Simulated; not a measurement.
# What PBE and r²SCAN cost for BaIrO3

The system is a crystal of composition BaIrO3. A run at the r²SCAN level (10 atoms, 6×6×6 k mesh) finished in 6.1 min, on 1 thread of an Arm Neoverse V1.

Cell: 10 atoms, space group C2/m, edges of 5.877, 5.877 and 5.241 Å, angles of 98.8°, 98.8° and 58.8°, 15.24 Å³ per atom. Single points with forces, stress, bands on a path, DOS, Bader charges and populations, computed with an electronic-structure code. Settings: a 6×6×6 k mesh; no spin polarisation. Each one ran with 1 thread of an Arm Neoverse V1.
- PBE (plane waves to 420 eV with PAW; also fields on a grid): 4.2 min; no gap, pressure 0.0 GPa, largest force 0.002 eV/Å
- r²SCAN (plane waves to 500 eV with PAW): 6.1 min; no gap, pressure −3.7 GPa, largest force 0.298 eV/Å

No cost ratio is given, since the runs differ in settings.

The r²SCAN run was launched with `dft run input.yaml --threads 1 --pin off --max-ram 2560MiB --backend cpu --events-out ev --progress --plain --runs-dir out`.

Times are wall-clock times, each measured once on a shared host, where other jobs can slow it. The program was a development build of December 2026, and later builds may differ in speed. The results hold for the settings shown, and need not be converged.
